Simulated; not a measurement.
# C2B3: results and run times by method

C2B3 has 5 atoms, and is taken here with a charge of −1 and with spin multiplicity 1. A run at the CCSD(T)/def2-TZVPD level (185 basis functions) needed 25 s, on 4 threads of an Arm Neoverse V2, building on an earlier run. Every run below took under a minute.

Neighbour distances: B–C 1.42 to 1.65 Å, B–B 1.65 to 1.68 Å. Single points, run with an electronic-structure code. Settings: def2-TZVPD (185 functions); no search from other starts; started from an earlier run. Each one ran with 4 threads of an Arm Neoverse V2.

| Method | Energy (hartree) | Correlation energy (hartree) | HOMO–LUMO gap (eV) | Wall time | Notes |
| --- | --- | --- | --- | --- | --- |
| PBE-D4 | −150.40315 | – | 0.71 | 1.1 s |  |
| r²SCAN-D4 | −150.51181 | – | 0.83 | 2.0 s |  |
| PBE0-D4 | −150.39788 | – | 2.19 | 1.4 s |  |
| CCSD(T) | −150.22767 | −0.68324 | – | 25 s | 5 frozen orbitals |

No ratio to PBE-D4 is drawn for r²SCAN-D4, PBE0-D4 or CCSD(T), because of a start from an earlier run. The highest filled level lies above zero in at least one run, where the extra charge is then held only by the finite basis.

The CCSD(T) run was launched with `dft run in.yaml --threads 4 --pin off --events-out ev --progress --plain --max-ram 3916MiB`.

Times are wall-clock times, each measured once on a shared host, where other jobs can slow it. The times of the program are those of a development build of December 2026. Results belong to these settings; their convergence is not shown here.
